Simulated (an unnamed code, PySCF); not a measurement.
# What r²SCAN and CCSD(T) cost for C4H12SSi

C4H12SSi (SMILES CCCC[SiH2]S) has 18 atoms, and is taken here as neutral and with spin multiplicity 1. A run at the CCSD(T)/def2-SVP level (152 basis functions) finished in 31 s in the unnamed code, on 4 threads of an Arm Neoverse V1.

Neighbour distances include: Si–S 2.17 Å, Si–C 1.90 Å, C–C 1.53 to 1.54 Å, S–H 1.36 Å. Single points, computed with the unnamed code. Each run used 4 threads of an Arm Neoverse V1.

| Method | Basis | Energy (hartree) | Correlation energy (hartree) | Wall time | Notes |
| --- | --- | --- | --- | --- | --- |
| MP2 | def2-TZVPP (376 functions) | −846.05202 | −1.01410 | 12 s | 14 frozen orbitals |
| CCSD(T) | def2-SVP (152 functions) | −845.55926 | −0.93131 | 31 s | 14 frozen orbitals |

No cost ratio is given, since the runs differ in settings.

Another geometry was used too. Neighbour distances include: Si–S 2.16 Å, Si–C 1.89 Å, C–C 1.52 to 1.53 Å, S–H 1.32 Å. NMR calculation with field gradients, computed with PySCF 2.14.0 (with in-house routines). Settings: pcSseg-1 (176 functions); density fitting; PBE0. Result: mean C shielding 162.5 ppm, mean H shielding 30.04 ppm, HOMO–LUMO gap 7.63 eV.

Another geometry was used too. Neighbour distances include: Si–S 2.15 Å, Si–C 1.90 Å, C–C 1.52 to 1.53 Å, S–H 1.32 Å. Single point, run with the unnamed code. Settings: def2-SVP (152 functions); no search from other starts. r²SCAN-D4 took 2.3 s on 4 threads of an Arm Neoverse V1. Result: energy −846.88008 hartree.

The CCSD(T)/def2-SVP run was launched with `dft run input.yaml --threads 4 --pin off --max-ram 7830MiB --events-out events.jsonl --progress --plain --runs-dir runs`.

Each time is the wall time of a single run on a shared host, where other jobs can slow it. The times of the unnamed code are those of a development build of December 2026. Unless noted, its times include a search for a lower state from other starts. The results hold for the settings shown, and need not be converged.
